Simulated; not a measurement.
How long does PBE0 take for C8H4Nb?

C8H4Nb has 13 atoms, and is taken here with a charge of +1 and with spin multiplicity 1. A run at the PBE0-D4/def2-TZVP level (312 basis functions) finished in 7.0 s, on 4 threads of an Arm Neoverse V1. Every run below took under ten seconds.

Neighbour distances: Nb–C 2.07 Å, C–C 1.24 Å, C–H 1.08 Å. Single points, run with an electronic-structure code. Settings: def2-TZVP (312 functions); no search from other starts; core potential. Hardware for each run: 4 threads of an Arm Neoverse V1.

Method      Energy (hartree)  HOMO–LUMO gap (eV)  Wall time  Notes
PBE-D4      −363.46767        2.43                3.7 s      started from an earlier run
PBE0-D4     −363.41280        4.08                7.0 s
r²SCAN0-D4  −363.55404        4.25                9.5 s      started from an earlier run

No ratio to PBE-D4 is drawn for PBE0-D4 or r²SCAN0-D4, because of different settings or a start from an earlier run.

The PBE0-D4 run was launched with:
    dft run in.yaml --threads 4 --pin off --events-out ev --progress --plain --max-ram 6963MiB

Each time is the wall time of a single run on a shared host, where other jobs can slow it. The times of the program are those of a development build of December 2026. The results hold for the settings shown, and need not be converged.
